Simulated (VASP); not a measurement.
# Li26AgF27 at 2 levels of theory: results, times and hardware

The system is a supercell of composition Li26AgF27. A run at the r²SCAN level (54 atoms, 3×3×3 k mesh) finished in 4.8 min in VASP, on one NVIDIA H100 GPU and 4 MPI ranks on an AMD EPYC 7R13 (Zen 3).

Cell: 54 atoms, edges of 8.545 Å, angles of 60°, 8.17 Å³ per atom. Single points with forces and stress, run with VASP 6.6.1. Settings: a 3×3×3 k mesh; no spin polarisation.

| Method | Basis | Gap (eV) | Pressure (GPa) | Largest force (eV/Å) | Wall time | Hardware | Notes |
| --- | --- | --- | --- | --- | --- | --- | --- |
| PBE | PAW (Ag, F, Li_sv), 520 eV | 4.44 | – | 0.032 | 23 min | 1 MPI rank, virtual AMD Turin |  |
| r²SCAN | PAW (Ag, F, Li_sv), 720 eV | 5.06 | 0.7 | 0.065 | 4.8 min | 1 × NVIDIA H100 + 4 MPI ranks, AMD EPYC 7R13 (Zen 3) | also field gradients |

No cost ratio is given, since the runs differ in hardware and settings. The time of r²SCAN includes a first step with PBE, which took 98 s. A busy host probably lengthened the runs of PBE and r²SCAN.

Each step of the r²SCAN run was launched with `mpirun -np 4 vasp_std > vasp.out`.

Each time is the wall time of a single run on a host shared with other jobs, which makes it rough. Other jobs may have used the GPU too. Gaps lie between the cell's highest filled and lowest empty level on the k mesh. The results hold for the settings shown, and need not be converged.
